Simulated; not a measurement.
# Rb2PdCl4 at 5 levels of theory: results, times and hardware

The system is a crystal of composition Rb2PdCl4. A run at the HSE06 level (7 atoms, 2×2×4 k mesh) finished in 44 s, on 4 threads of an Arm Neoverse V2.

Cell: 7 atoms, space group P4/mmm, edges of 7.266, 7.266 and 4.339 Å, angles of 90°, 32.72 Å³ per atom. Single points with forces, stress and bands on a path, run with an electronic-structure code. Settings: no spin polarisation. Hardware for each run: 4 threads of an Arm Neoverse V2.
- PBE (plane waves to 420 eV with PAW; 4×4×6 mesh): 6.3 s; gap 1.61 eV, pressure 0.8 GPa, largest force 0.079 eV/Å
- r²SCAN (plane waves to 500 eV with PAW; 4×4×6 mesh; also fields on a grid): 8.4 s; gap 1.91 eV, pressure 0.0 GPa, largest force 0.001 eV/Å
- HSE06 (plane waves to 420 eV with PAW; 2×2×4 mesh): 44 s; gap 3.27 eV, pressure 0.2 GPa, largest force 0.132 eV/Å
- PBE0 (plane waves to 420 eV with PAW; 2×2×4 mesh; also fields on a grid): 45 s; gap 4.04 eV, pressure 0.2 GPa, largest force 0.132 eV/Å

No ratio to PBE is drawn for r²SCAN, HSE06 or PBE0, since the runs differ in settings.

Starting cell: 7 atoms, space group P4/mmm, edges of 7.177, 7.177 and 4.321 Å, angles of 90°, 31.80 Å³ per atom. Relaxation of cell and atoms, run with an electronic-structure code. Settings: plane waves to 500 eV with PAW; a 4×4×6 k mesh; no spin polarisation. r²SCAN+rVV10 took 54 s on 4 threads of an Arm Neoverse V1. Result: relaxed volume 31.33 Å³/atom, gap 1.85 eV.

The HSE06 run was launched with `dft run input.yaml --threads 4 --pin off --max-ram 5529MiB --backend cpu --events-out ev --progress --plain --runs-dir out`.

Times are wall-clock times, each measured once on a shared host, where other jobs can slow it. The program was a development build of December 2026, and later builds may differ in speed. Gaps are read on the k mesh, which can miss the band edges. Results belong to these settings; their convergence is not shown here.
